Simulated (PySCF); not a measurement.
# How long does B3LYP take for C2CeO4?

C2CeO4 has 7 atoms, and is taken here with a charge of +1 and with spin multiplicity 1. A run at the B3LYP level (117 basis functions) finished in 5.8 s in PySCF, on 2 threads of an Arm Neoverse V2, building on an earlier run. Every run below took under ten seconds.

Neighbour distances: Ce–O 2.11 Å, Ce–C 3.09 Å, C–O 1.19 to 1.39 Å, C–C 1.58 Å. Single points with forces, computed with PySCF 2.14.0. Settings: Ce lcecp-1-SVP with ECP47, O def2-SVP, C def2-SVP (117 functions); density fitting; one f electron in the core, outside the multiplicity; started from an earlier run. Hardware for each run: 2 threads of an Arm Neoverse V2.
- revPBE: 6.5 s; energy −408.87586 hartree, HOMO–LUMO gap 2.18 eV
- B3LYP: 5.8 s; energy −408.93000 hartree, HOMO–LUMO gap 3.69 eV
- PBE0: 6.0 s; energy −408.52170 hartree, HOMO–LUMO gap 4.28 eV
- TPSSh: 8.6 s; energy −408.93239 hartree, HOMO–LUMO gap 3.23 eV

No ratio to revPBE is drawn for B3LYP, PBE0 or TPSSh, because of a start from an earlier run.

The B3LYP run was launched with `OMP_NUM_THREADS=2 python run.py`.

Times are wall-clock times, each measured once on a host shared with other jobs, which makes it rough. The results hold for the settings shown, and need not be converged.
